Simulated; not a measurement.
# What PBE and CCSD(T) cost for SiH2ICl

SiH2ICl (SMILES Cl[SiH2]I) has 5 atoms, and is taken here as neutral and with spin multiplicity 1. A run at the CCSD(T)/def2-TZVPP level (162 basis functions) took 2.0 min, on 8 threads of an Arm Neoverse N1.

Neighbour distances: Si–I 2.47 Å, Si–Cl 2.03 Å, Si–H 1.43 to 1.46 Å. The geometry need not be a minimum. Single points with forces, computed with an electronic-structure code. Settings: def2-TZVPP (162 functions); core potential. Hardware for each run: 8 threads of an Arm Neoverse N1.
- PBE-D4: 1.1 s; energy −1048.36023 hartree, dipole 1.16 D
- revPBE-D4: 1.2 s; energy −1048.61616 hartree, dipole 1.15 D
- r²SCAN-D4: 2.6 s; energy −1048.77086 hartree, dipole 1.26 D
- PBE0-D4: 1.9 s; energy −1048.45423 hartree, HOMO–LUMO gap 6.87 eV, dipole 1.29 D
- ωB97M-V: 4.9 s; energy −1048.64602 hartree, dipole 1.34 D
- CCSD(T) (14 frozen orbitals): 2.0 min; energy −1047.20356 hartree, correlation energy −0.83175 hartree

On like hardware and at like settings, r²SCAN-D4 took about 2.2 times as long as PBE-D4, ωB97M-V about 4.2 times and CCSD(T) about 100 times.

The CCSD(T) run was launched with `dft run in.yaml --threads 8 --pin off --events-out ev --progress --plain --max-ram 10444MiB`.

Each time is the wall time of a single run on a host shared with other jobs, which makes it rough. The times of the program are those of a development build of December 2026. Unless noted, its times include a search for a lower state from other starts. The results hold for the settings shown, and need not be converged.
